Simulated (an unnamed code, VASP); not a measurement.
# What r²SCAN cost for CaP3

The system is a crystal of composition CaP3. A relaxation of cell and atoms at the r²SCAN+rVV10 level (8 atoms, 4×8×4 k mesh) needed 99 s in the unnamed code, on 4 threads of an Arm Neoverse V1.

Starting cell: 8 atoms, space group P2_1/m, edges of 5.745, 3.364 and 8.135 Å, angles of 90°, 83.4° and 90°, 19.52 Å³ per atom. Relaxation of cell and atoms, computed with the unnamed code. Further output: fields on a grid. Settings: plane waves to 500 eV with PAW; a 4×8×4 k mesh; no spin polarisation. r²SCAN+rVV10 took 99 s on 4 threads of an Arm Neoverse V1. Result: relaxed volume 20.01 Å³/atom, no gap.

The cell is the same as at the start above. Single point with forces, stress and fields on a grid, computed with VASP 6.6.1. Settings: plane waves to 500 eV with PAW (Ca_sv, P); a 4×6×2 k mesh; no spin polarisation; PBEsol. Result: no gap, pressure 0.1 GPa, largest force 0.026 eV/Å.

The r²SCAN+rVV10 run was launched with `dft run input.yaml --threads 4 --pin off --max-ram 4608MiB --backend cpu --events-out ev --progress --plain --runs-dir out`.

Times are wall-clock times, each measured once on a host shared with other jobs, which makes it rough. The times of the unnamed code are those of a development build of December 2026. The results hold for the settings shown, and need not be converged.
